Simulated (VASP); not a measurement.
Timings for Ba2Ge12: PBE and r²SCAN

The system is a disordered cell of composition Ba2Ge12. A run at the r²SCAN level (14 atoms, 3×3×3 shifted k mesh) took 28 min in VASP, with 1 MPI rank on an Intel Xeon.

Cell: 14 atoms, edges of 8.322, 5.721 and 7.989 Å, angles of 98.6°, 103° and 92.6°, 26.09 Å³ per atom. Single point with forces and stress, run with VASP 6.6.1. Settings: plane waves to 410 eV with PAW (Ba_sv, Ge_d); a 3×4×3 k mesh; no spin polarisation. PBE took 12 min with 1 MPI rank on an Intel Xeon. Result: no gap, pressure 0.0 GPa, largest force 1.169 eV/Å.

The forces show that the atoms are well away from equilibrium.

Another structure of this composition: 14 atoms, edges of 6.753, 7.117 and 7.674 Å, angles of 78.5°, 83.5° and 89.8°, 25.64 Å³ per atom. Single point with forces and stress, run with VASP 6.6.1. Settings: plane waves to 520 eV with PAW (Ba_sv, Ge_d); a 3×3×3 shifted k mesh; no spin polarisation. r²SCAN took 28 min with 1 MPI rank on an Intel Xeon. Result: no gap, pressure −1.5 GPa, largest force 0.979 eV/Å.

The forces show that the atoms are well away from equilibrium. The time of r²SCAN includes a first step with PBE, which took 7.3 min.

Each step of the r²SCAN run was launched with:
    mpirun -np 1 vasp_std > vasp.out

Each time is the wall time of a single run on a host shared with other jobs, which makes it rough. Results belong to these settings; their convergence is not shown here.
